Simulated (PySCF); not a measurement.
# CHCsNO: results and run times by method

CHCsNO has 5 atoms, and is taken here with a charge of +1 and with spin multiplicity 1. A run at the B3LYP-D3(BJ)/def2-TZVP level (128 basis functions) needed 2.0 s in PySCF, on 1 thread of an Arm Neoverse V2.

Neighbour distances: Cs–N 3.02 Å, C–O 1.27 Å, C–N 1.16 Å, O–H 0.97 Å. Single points, run with PySCF 2.14.0 (with in-house routines). Settings: def2-TZVP (128 functions); density fitting; core potential. Each run used 1 thread of an Arm Neoverse V2.
- BLYP-D3(BJ): 3.5 s; energy −188.68331 hartree, HOMO–LUMO gap 6.34 eV
- BP86-D3(BJ): 3.7 s; energy −188.78821 hartree, HOMO–LUMO gap 6.78 eV
- HF: 0.63 s; energy −187.55090 hartree, HOMO–LUMO gap 13.49 eV
- B3LYP-D3(BJ): 2.0 s; energy −188.74853 hartree, HOMO–LUMO gap 8.04 eV
- HSE06: 4.3 s; energy −188.56253 hartree, HOMO–LUMO gap 7.90 eV
- PBE0-D3(BJ): 1.8 s; energy −188.55019 hartree, HOMO–LUMO gap 8.60 eV

With matching settings and hardware, HSE06 took about 1.2 times as long as BLYP-D3(BJ). No ratio to BLYP-D3(BJ) is drawn for B3LYP-D3(BJ) or PBE0-D3(BJ), because of a very short run.

Times are wall-clock times, each measured once on a host shared with other jobs, which makes it rough. The results hold for the settings shown, and need not be converged.
